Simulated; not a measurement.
The cost of calculations on C4H12N2S2W

C4H12N2S2W has 21 atoms, and is taken here with a charge of +1 and with spin multiplicity 2. A run at the RPA@r²SCAN/def2-SVPD level (305 basis functions) needed 13 s, on one NVIDIA H100 GPU and 2 threads of an AMD EPYC 7R13 (Zen 3).

Neighbour distances include: W–S 2.17 Å, W–N 1.96 Å, W–C 2.97 Å, C–N 1.46 Å. Single points, computed with an electronic-structure code. Settings: def2-TZVP (372 functions); unrestricted; no search from other starts; core potential. Each run used one NVIDIA H100 GPU and 2 threads of an AMD EPYC 7R13 (Zen 3).

Method    Energy (hartree)  Wall time  Notes
PBE-D4    −1132.02029       5.5 s      started from an earlier run
BHLYP-D4  −1132.31378       13 s       started from an earlier run
PBE0-D4   −1132.02852       13 s

No ratio to PBE-D4 is drawn for BHLYP-D4 or PBE0-D4, because of different settings or a start from an earlier run. ⟨S²⟩ of the unrestricted determinant reaches 0.92, against 0.75 for a pure spin state.

Another geometry was used too. Neighbour distances include: W–S 2.16 to 2.19 Å, W–N 1.94 to 1.96 Å, W–C 2.91 to 2.96 Å, C–N 1.42 to 1.46 Å. The geometry need not be a minimum. Single point, computed with an electronic-structure code. Settings: def2-SVPD (305 functions); restricted open-shell; no search from other starts; core potential. RPA@r²SCAN (20 frozen orbitals) took 13 s on one NVIDIA H100 GPU and 2 threads of an AMD EPYC 7R13 (Zen 3). Result: energy −1130.33475 hartree, correlation energy −2.28462 hartree.

The RPA@r²SCAN/def2-SVPD run was launched with:
    dft run in.yaml --threads 2 --pin off --events-out ev --progress --plain --max-ram 20480MiB --backend cuda --devices 0, --max-vram 18GiB

Each time is the wall time of a single run on a shared host, where other jobs can slow it. Other jobs may have used the GPU too. The program was a development build of December 2026, and later builds may differ in speed. Results belong to these settings; their convergence is not shown here.
